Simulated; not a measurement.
# C4H3: results and run times by method

C4H3 has 7 atoms, and is taken here with a charge of −1 and with spin multiplicity 1. A run at the CCSD(T)/def2-TZVPPD level (199 basis functions) finished in 61 s, on 2 threads of an Arm Neoverse V1. Every run below took under five minutes.

Neighbour distances: C–C 1.37 to 1.48 Å, C–H 1.10 Å. Single points, run with an electronic-structure code. Settings: def2-TZVPPD (199 functions). Each one ran with 2 threads of an Arm Neoverse V1.
- PBE-D4: 2.4 s; energy −153.92953 hartree
- r²SCAN-D4: 4.6 s; energy −154.03361 hartree
- B3LYP-D4: 3.0 s; energy −154.14451 hartree
- PBE0-D4: 2.8 s; energy −153.94119 hartree, HOMO–LUMO gap 3.64 eV
- ωB97M-V: 9.0 s; energy −154.07200 hartree
- CCSD(T) (4 frozen orbitals): 61 s; energy −153.78500 hartree, correlation energy −0.67472 hartree

With matching settings and hardware, r²SCAN-D4 took about 1.9 times as long as PBE-D4, ωB97M-V about 3.8 times and CCSD(T) about 26 times. The highest filled level lies above zero in at least one run, where the extra charge is then held only by the finite basis.

The CCSD(T) run was launched with `dft run in.yaml --threads 2 --pin off --events-out ev --progress --plain --max-ram 4352MiB`.

Each time is the wall time of a single run on a host shared with other jobs, which makes it rough. The program was a development build of December 2026, and later builds may differ in speed. Unless noted, its times include a search for a lower state from other starts. Results belong to these settings; their convergence is not shown here.
